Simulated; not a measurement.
# CH4BSi: results and run times by method

CH4BSi (SMILES [CH2]B[SiH]) has 7 atoms, and is taken here as neutral and with spin multiplicity 2. A geometry optimisation at the B3LYP/def2-SVP level (66 basis functions) took 19 s, on 2 threads of an Intel Xeon Platinum 8488C (Sapphire Rapids). Every run below took under a minute.

Neighbour distances include: B–Si 1.91 Å, B–C 1.45 Å, Si–H 1.49 Å, C–H 1.08 Å. Single points, computed with an electronic-structure code. Settings: unrestricted. Each run used 1 thread of an Arm Neoverse V2.

| Method | Basis | Energy (hartree) | Wall time | Notes |
| --- | --- | --- | --- | --- |
| r²SCAN-D4 | def2-SVP (66 functions) | −354.49124 | 3.9 s | no search from other starts |
| HF | STO-3G (23 functions) | −349.53334 | 0.32 s |  |

No cost ratio is given, since the runs differ in settings. ⟨S²⟩ of the unrestricted determinant reaches 1.68, against 0.75 for a pure spin state.

Neighbour distances at the start include: B–Si 1.79 Å, B–C 1.57 Å, Si–H 1.46 Å, C–H 1.09 Å. Geometry optimisation, computed with an electronic-structure code. Settings: def2-SVP (66 functions); unrestricted. B3LYP took 19 s on 2 threads of an Intel Xeon Platinum 8488C (Sapphire Rapids). Result: energy −354.60795 hartree, dipole 1.44 D.

The B3LYP/def2-SVP run was launched with `dft run input.yaml --threads 2 --pin off --max-ram 3072MiB --backend cpu --events-out ev --progress --plain --runs-dir out`.

Times are wall-clock times, each measured once on a host shared with other jobs, which makes it rough. The times of the program are those of a development build of December 2026. Unless noted, its times include a search for a lower state from other starts. The results hold for the settings shown, and need not be converged.
